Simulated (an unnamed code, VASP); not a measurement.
# How long does r²SCAN take for K2VF6?

The system is a crystal of composition K2VF6. A run at the r²SCAN level (9 atoms, 5×5×5 k mesh) finished in 92 s in the unnamed code, on 2 threads of an AMD EPYC 9R14 (Zen 4), building on an earlier run.

Starting cell: 9 atoms, space group Fm-3m, edges of 5.696 Å, angles of 60°, 14.52 Å³ per atom. Relaxation of cell and atoms, computed with VASP 6.6.1. Further output: populations. Settings: plane waves to 600 eV with PAW (F, K_sv, V_sv); a 4×4×4 k mesh; spin-polarised; PBE-D3(BJ)+U (U = 3.25 eV on V). Result: relaxed volume 15.71 Å³/atom, no gap, net moment 1.00 μB.

Another cell: 9 atoms, space group Fm-3m, edges of 5.794 Å, angles of 60°, 15.28 Å³ per atom. Single point with forces, stress, bands on a path, DOS, Bader charges, populations and fields on a grid, run with the unnamed code. Settings: plane waves to 500 eV with PAW; a 5×5×5 k mesh; spin-polarised; symmetry off; started from an earlier run. r²SCAN took 92 s on 2 threads of an AMD EPYC 9R14 (Zen 4). Result: gap 0.72 eV, pressure 0.6 GPa, largest force 0.451 eV/Å, net moment 1.00 μB.

The r²SCAN run was launched with `dft run input.yaml --threads 2 --pin off --max-ram 5120MiB --backend cpu --events-out ev --progress --plain --runs-dir out`.

Times are wall-clock times, each measured once on a host shared with other jobs, which makes it rough. The unnamed code was a development build of December 2026, and later builds may differ in speed. Gaps are read on the k mesh, which can miss the band edges. The results hold for the settings shown, and need not be converged.
